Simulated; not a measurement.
# Timings for C3H8O4Si: r²SCAN, CCSD(T) and more

C3H8O4Si (SMILES CO[SiH](OC)OC=O) has 16 atoms, and is taken here as neutral and with spin multiplicity 1. A run at the CCSD(T)/def2-SVP level (156 basis functions) finished in 66 s, on 4 threads of an Arm Neoverse V1. Every run below took under five minutes.

Neighbour distances: Si–O 1.64 to 1.72 Å, C–O 1.20 to 1.42 Å, Si–H 1.47 Å, C–H 1.10 to 1.11 Å. Single points, run with an electronic-structure code. Each run used 4 threads of an Arm Neoverse V1.

| Method | Basis | Energy (hartree) | Correlation energy (hartree) | Wall time | Notes |
| --- | --- | --- | --- | --- | --- |
| MP2 | def2-TZVPP (371 functions) | −708.52847 | −1.54900 | 13 s | 12 frozen orbitals |
| CCSD(T) | def2-SVP (156 functions) | −707.68135 | −1.31997 | 66 s | 12 frozen orbitals |

No ratio is drawn from the two times, since the runs differ in settings.

Another geometry was used too. Neighbour distances: Si–O 1.60 to 1.69 Å, C–O 1.20 to 1.41 Å, Si–H 1.45 Å, C–H 1.09 to 1.11 Å. Single point, run with an electronic-structure code. Settings: def2-SVP (156 functions); no search from other starts. r²SCAN-D4 took 2.5 s on 4 threads of an Arm Neoverse V1. Result: energy −708.97872 hartree.

The CCSD(T)/def2-SVP run was launched with `dft run input.yaml --threads 4 --pin off --max-ram 7830MiB --events-out events.jsonl --progress --plain --runs-dir runs`.

Times are wall-clock times, each measured once on a shared host, where other jobs can slow it. The times of the program are those of a development build of December 2026. Unless noted, its times include a search for a lower state from other starts. Results belong to these settings; their convergence is not shown here.
